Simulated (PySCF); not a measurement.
# The cost of calculations on C6H6F3N

C6H6F3N (SMILES CCC(C#N)C(F)=C(F)F) has 16 atoms, and is taken here as neutral and with spin multiplicity 1. A TDDFT calculation at the PBE0/def2-SVPD level (257 basis functions) finished in 37 s in PySCF, on 1 thread of an AMD EPYC 9B45 (Zen 5).

Neighbour distances: C–F 1.32 to 1.35 Å, C–N 1.14 Å, C–C 1.33 to 1.54 Å, C–H 1.09 to 1.10 Å. TDDFT calculations with polarisability, computed with PySCF 2.14.0 (with in-house routines). Settings: def2-SVPD (257 functions); density fitting. Each one ran with 1 thread of an AMD EPYC 9B45 (Zen 5).
- LC-ωPBE (6 singlets and 5 triplets): 51 s; lowest singlet excitation 6.93 eV, HOMO–LUMO gap 12.56 eV
- PBE0 (6 singlets and 2 triplets; also fields on a grid): 37 s; lowest singlet excitation 6.60 eV, HOMO–LUMO gap 7.60 eV

No ratio is drawn from the two times, since the runs differ in settings.

Each time is the wall time of a single run on a shared host, where other jobs can slow it. Results belong to these settings; their convergence is not shown here.
